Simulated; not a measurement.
# Timings for C4H10Si2: HF and r²SCAN

C4H10Si2 (SMILES CC[SiH2]C#C[SiH3]) has 16 atoms, and is taken here as neutral and with spin multiplicity 1. A run at the r²SCAN-D4/def2-SVP level (142 basis functions) took 1.9 s, on 4 threads of an Arm Neoverse V1. Every run below took under ten seconds.

Neighbour distances: Si–C 1.85 to 1.91 Å, C–C 1.21 to 1.52 Å, Si–H 1.47 Å, C–H 1.09 Å. Single points, run with an electronic-structure code. Hardware for each run: 4 threads of an Arm Neoverse V1.
- r²SCAN-D4 (def2-SVP, 142 functions; no search from other starts): 1.9 s; energy −736.92485 hartree
- HF (STO-3G, 48 functions): 0.16 s; energy −726.62995 hartree

No cost ratio is given, since the runs differ in settings.

The r²SCAN-D4/def2-SVP run was launched with `dft run input.yaml --threads 4 --pin off --max-ram 7830MiB --events-out events.jsonl --progress --plain --runs-dir runs`.

Each time is the wall time of a single run on a host shared with other jobs, which makes it rough. The program was a development build of December 2026, and later builds may differ in speed. Unless noted, its times include a search for a lower state from other starts. The results hold for the settings shown, and need not be converged.
